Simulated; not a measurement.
# What LDA and CCSD(T) cost for C4H9Al

C4H9Al (SMILES C=[CH][Al]([CH3])[CH3]) has 14 atoms, and is taken here as neutral and with spin multiplicity 1. A run at the CCSD(T)/def2-TZVPP level (292 basis functions) finished in 2.8 min, on 4 threads of an Arm Neoverse V2. Every run below took under five minutes.

Neighbour distances: Al–C 1.95 to 1.96 Å, C–C 1.34 Å, C–H 1.09 to 1.10 Å. Single points, computed with an electronic-structure code. Each run used 4 threads of an Arm Neoverse V2.

| Method | Basis | Energy (hartree) | Correlation energy (hartree) | HOMO–LUMO gap (eV) | Dipole (D) | Wall time | Notes |
| --- | --- | --- | --- | --- | --- | --- | --- |
| LDA | def2-TZVPP (292 functions) | −397.75520 | – | 4.27 | – | 1.2 s |  |
| revPBE-D4 | def2-TZVPP (292 functions) | −400.25304 | – | 4.48 | – | 1.9 s |  |
| B97M-V | def2-TZVPP (292 functions) | −400.27667 | – | 4.97 | – | 8.0 s |  |
| r²SCAN-D4 | def2-TZVPP (292 functions) | −400.20108 | – | 4.92 | 0.05 | 4.3 s | also forces |
| HSE06-D4 | def2-TZVPP (292 functions) | −400.00245 | – | 5.82 | – | 2.8 s |  |
| LC-ωPBE | def2-TZVPP (292 functions) | −400.13886 | – | 11.45 | – | 2.4 s |  |
| PBE0-D4 | def2-TZVPP (292 functions) | −400.01918 | – | 6.59 | – | 2.7 s |  |
| PBE-QIDH | def2-TZVPP (292 functions) | −399.89998 | – | – | – | 5.5 s | 9 frozen orbitals |
| MP2 | def2-QZVPP (568 functions) | −399.51197 | −0.80942 | – | – | 23 s | 9 frozen orbitals |
| RPA@PBE | def2-TZVPP (292 functions) | −399.94925 | −1.30883 | – | – | 5.5 s | 9 frozen orbitals |
| CCSD(T) | def2-TZVPP (292 functions) | −399.53732 | −0.84923 | – | – | 2.8 min | 9 frozen orbitals |

At the same numerical settings on the same kind of machine, PBE-QIDH/def2-TZVPP took about 4.6 times as long as LDA/def2-TZVPP, RPA@PBE/def2-TZVPP about 4.6 times and CCSD(T)/def2-TZVPP about 140 times. No ratio to LDA/def2-TZVPP is drawn for r²SCAN-D4/def2-TZVPP or MP2/def2-QZVPP, since the runs differ in settings.

The CCSD(T)/def2-TZVPP run was launched with `dft run in.yaml --threads 4 --pin off --events-out ev --progress --plain --max-ram 10444MiB`.

Each time is the wall time of a single run on a shared host, where other jobs can slow it. The times of the program are those of a development build of December 2026. Unless noted, its times include a search for a lower state from other starts. The results hold for the settings shown, and need not be converged.
